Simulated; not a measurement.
CaS: results and run times by method

The system is a periodic cell of composition CaS. A run at the HSE06 level (216 atoms, 1×1×1 k mesh) took 13 min, on one NVIDIA GB300 GPU and 8 threads of an Arm Neoverse V2.

Cell: 216 atoms, space group Fm-3m, edges of 16.900 Å, angles of 90°, 22.34 Å³ per atom. Single points with forces, populations and analysis of states, run with an electronic-structure code. Settings: a 1×1×1 k mesh; no spin polarisation. Hardware for each run: one NVIDIA GB300 GPU and 8 threads of an Arm Neoverse V2.

Method  Basis        Gap (eV)  Wall time
r²SCAN  PAW, 500 eV  2.72      29 s
HSE06   PAW, 420 eV  3.33      13 min

No ratio is drawn from the two times, since the runs differ in settings.

Each time is the wall time of a single run on a shared host, where other jobs can slow it. Other jobs may have used the GPU too. The times of the program are those of a development build of December 2026. Gaps are read on the k mesh, which can miss the band edges. Results belong to these settings; their convergence is not shown here.
